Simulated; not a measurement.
# Timings for Tl4H5: PBE, CCSD(T) and more

Tl4H5 has 9 atoms, and is taken here as neutral and with spin multiplicity 2. A run at the CCSD(T)/def2-SVP level (129 basis functions) needed 2.6 min, on 4 threads of an Arm Neoverse V1, building on an earlier run. Every run below took under five minutes.

Neighbour distances: Tl–H 1.92 to 2.18 Å. No bond of normal length joins Tl2H, Tl2H3 and H, which come within 2.24 Å. Single points, computed with an electronic-structure code. Settings: unrestricted; no search from other starts; core potential; started from an earlier run. Each one ran with 4 threads of an Arm Neoverse V1.

| Method | Basis | Energy (hartree) | Correlation energy (hartree) | Dipole (D) | Wall time | Notes |
| --- | --- | --- | --- | --- | --- | --- |
| PBE-D4 | def2-TZVP (230 functions) | −693.19857 | – | 2.25 | 7.0 s | also forces |
| r²SCAN-D4 | def2-TZVP (230 functions) | −693.36715 | – | – | 16 s |  |
| BHLYP-D4 | def2-TZVP (230 functions) | −692.55403 | – | – | 17 s |  |
| HSE06-D4 | def2-TZVP (230 functions) | −693.03908 | – | – | 15 s |  |
| PBE0-D4 | def2-TZVP (230 functions) | −693.04240 | – | – | 15 s |  |
| PBE-QIDH | def2-TZVP (230 functions) | −692.10681 | – | – | 19 s | 16 frozen orbitals |
| MP2 | def2-TZVP (230 functions) | −690.42233 | −1.53434 | – | 14 s | 16 frozen orbitals |
| CCSD(T) | def2-SVP (129 functions) | −689.31316 | −0.44289 | – | 2.6 min | 16 frozen orbitals |

No ratio to PBE-D4/def2-TZVP is drawn for the higher levels, since the runs differ in settings.

The CCSD(T)/def2-SVP run was launched with `dft run in.yaml --threads 4 --pin off --events-out ev --progress --plain --max-ram 4787MiB`.

Times are wall-clock times, each measured once on a shared host, where other jobs can slow it. The times of the program are those of a development build of December 2026. The results hold for the settings shown, and need not be converged.
